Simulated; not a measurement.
The cost of calculations on Gd2IrPd

The system is a crystal of composition Gd2IrPd. A relaxation of cell and atoms at the r²SCAN level (4 atoms, 12×12×12 k mesh) took 13 min, on 1 thread of an Arm Neoverse N1.

Starting cell: 4 atoms, space group Fm-3m, edges of 4.925 Å, angles of 60°, 21.12 Å³ per atom. Relaxations of cell and atoms, computed with an electronic-structure code. Further output: populations. Settings: a 12×12×12 k mesh; spin-polarised.

Method  Basis        Relaxed volume (Å³/atom)  Gap (eV)  Net moment (μB)  Wall time  Hardware
PBE     PAW, 420 eV  21.41                     none      14.09            3.1 min    1 thread, Arm Neoverse V2
r²SCAN  PAW, 500 eV  21.07                     none      14.30            13 min     1 thread, Arm Neoverse N1

No cost ratio is given, since the runs differ in hardware and settings.

The r²SCAN run was launched with:
    dft run input.yaml --threads 1 --pin off --max-ram 2560MiB --backend cpu --events-out ev --progress --plain --runs-dir out

Each time is the wall time of a single run on a shared host, where other jobs can slow it. The times of the program are those of a development build of December 2026. With spin, its times can include a search for a lower state. Some runs may not have reached the lowest state. The results hold for the settings shown, and need not be converged.
